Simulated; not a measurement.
The cost of calculations on LiBe

LiBe has 2 atoms, and is taken here as neutral and with spin multiplicity 2. A run at the full CI/aug-cc-pVTZ level (92 basis functions) needed 21 s, on 1 thread of an Arm Neoverse N1.

No bond of normal length joins Li and Be, which come within 2.94 Å. Single points, run with an electronic-structure code. Hardware for each run: 1 thread of an Arm Neoverse N1.

Method    Basis                       Energy (hartree)  Correlation energy (hartree)  Wall time  Notes
PBE       aug-cc-pVTZ (92 functions)  −22.10840         –                             9.5 s      unrestricted
revPBE    aug-cc-pVTZ (92 functions)  −22.16614         –                             10 s       unrestricted
r²SCAN    aug-cc-pVTZ (92 functions)  −22.14782         –                             20 s       unrestricted
HF        aug-cc-pVTZ (92 functions)  −22.01083         –                             1.0 s      unrestricted
B3LYP     aug-cc-pVTZ (92 functions)  −22.17885         –                             5.5 s      unrestricted
PBE0      aug-cc-pVTZ (92 functions)  −22.11880         –                             3.6 s      unrestricted
ωB97M-V   aug-cc-pVTZ (92 functions)  −22.14350         –                             12 s       unrestricted
B2PLYP    aug-cc-pVTZ (92 functions)  −22.12892         –                             6.0 s      2 frozen orbitals; unrestricted
MP2       6-31G (18 functions)        −22.02296         −0.02616                      0.30 s     2 frozen orbitals; restricted open-shell; also forces
RPA@PBE   aug-cc-pVTZ (92 functions)  −22.11440         −0.11223                      15 s       2 frozen orbitals; unrestricted
CCSD(T)   aug-cc-pVTZ (92 functions)  −22.05942         −0.04859                      6.5 s      2 frozen orbitals; unrestricted
CCSDT     aug-cc-pVTZ (92 functions)  −22.05997         −0.04914                      2.1 min    2 frozen orbitals; unrestricted
CCSDT(Q)  def2-mTZVP (19 functions)   −22.05087         −0.04773                      2.8 s      2 frozen orbitals; restricted open-shell; also forces
full CI   aug-cc-pVTZ (92 functions)  −22.05994         –                             21 s       2 frozen orbitals; restricted open-shell

No ratio to PBE/aug-cc-pVTZ is drawn for the higher levels, because of different settings or searches for a lower state. ⟨S²⟩ of the unrestricted determinant reaches 0.93, against 0.75 for a pure spin state. CCSDT/aug-cc-pVTZ lies 0.55 millihartree below CCSD(T)/aug-cc-pVTZ. The T1 diagnostic reaches 0.090, so coupled cluster is less dependable here than usual.

The full CI/aug-cc-pVTZ run was launched with:
    dft run in.yaml --threads 1 --pin off --events-out ev --progress --plain --max-ram 2393MiB

Each time is the wall time of a single run on a host shared with other jobs, which makes it rough. The times of the program are those of a development build of December 2026. Unless noted, its times include a search for a lower state from other starts. The results hold for the settings shown, and need not be converged.
